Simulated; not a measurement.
What PBE and HSE06 cost for Mo16NH3S32

The system is a slab of composition Mo16NH3S32. A run at the HSE06-D3(BJ) level (52 atoms, 1×1×1 k mesh) needed 2.3 min, on 8 threads of an Arm Neoverse V1. Every run below took under five minutes.

Cell: 52 atoms, edges of 12.640, 12.640 and 18.630 Å, angles of 90°, 90° and 120°. Single points, computed with an electronic-structure code. Settings: a 1×1×1 k mesh; no spin polarisation.

Method        Basis        Gap (eV)  Largest force (eV/Å)  Wall time  Hardware                                            Notes
PBE           PAW, 420 eV  2.19      0.107                 10 s       1 × NVIDIA H100 + 4 threads, AMD EPYC 7R13 (Zen 3)  also forces
RPBE          PAW, 420 eV  2.21      0.284                 9.1 s      1 × NVIDIA H100 + 4 threads, AMD EPYC 7R13 (Zen 3)  also forces
r²SCAN        PAW, 500 eV  2.34      0.373                 14 s       1 × NVIDIA H100 + 4 threads, AMD EPYC 7R13 (Zen 3)  also forces
HSE06-D3(BJ)  PAW, 420 eV  2.85      –                     2.3 min    8 threads, Arm Neoverse V1
HSE06-D3(BJ)  PAW, 420 eV  2.85      –                     20 s       1 × NVIDIA H100 + 4 threads, AMD EPYC 7R13 (Zen 3)

No ratio to PBE is drawn for r²SCAN, HSE06-D3(BJ) (CPU) or HSE06-D3(BJ) (GPU), since the runs differ in hardware or settings. From PBE to HSE06-D3(BJ) (CPU) the gap goes from 2.19 to 2.85 eV.

The HSE06-D3(BJ) (CPU) run was launched with:
    dft run input.yaml --threads 8 --pin off --max-ram 15360MiB --backend cpu --events-out ev --progress --plain --runs-dir out

Times are wall-clock times, each measured once on a shared host, where other jobs can slow it. Other jobs may have used the GPU too. The times of the program are those of a development build of December 2026. Gaps lie between the cell's highest filled and lowest empty level on the k mesh. Results belong to these settings; their convergence is not shown here.
